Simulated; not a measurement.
# The cost of calculations on C5H12AlB

C5H12AlB (SMILES BC[CH]1CC[CH2][AlH]1) has 19 atoms, and is taken here as neutral and with spin multiplicity 1. A run at the r²SCAN-D4/def2-SVP level (162 basis functions) took 2.6 s, on 4 threads of an Arm Neoverse V1. Every run below took under ten seconds.

Neighbour distances include: Al–C 2.00 to 2.02 Å, C–C 1.54 to 1.56 Å, B–C 1.56 Å, Al–H 1.54 Å. Single points, run with an electronic-structure code. Each one ran with 4 threads of an Arm Neoverse V1.

| Method | Basis | Energy (hartree) | Wall time | Notes |
| --- | --- | --- | --- | --- |
| r²SCAN-D4 | def2-SVP (162 functions) | −464.57614 | 2.6 s | no search from other starts |
| HF | STO-3G (51 functions) | −457.42338 | 0.24 s |  |

No cost ratio is given, since the runs differ in settings.

The r²SCAN-D4/def2-SVP run was launched with `dft run input.yaml --threads 4 --pin off --max-ram 7830MiB --events-out events.jsonl --progress --plain --runs-dir runs`.

Times are wall-clock times, each measured once on a host shared with other jobs, which makes it rough. The times of the program are those of a development build of December 2026. Unless noted, its times include a search for a lower state from other starts. The results hold for the settings shown, and need not be converged.
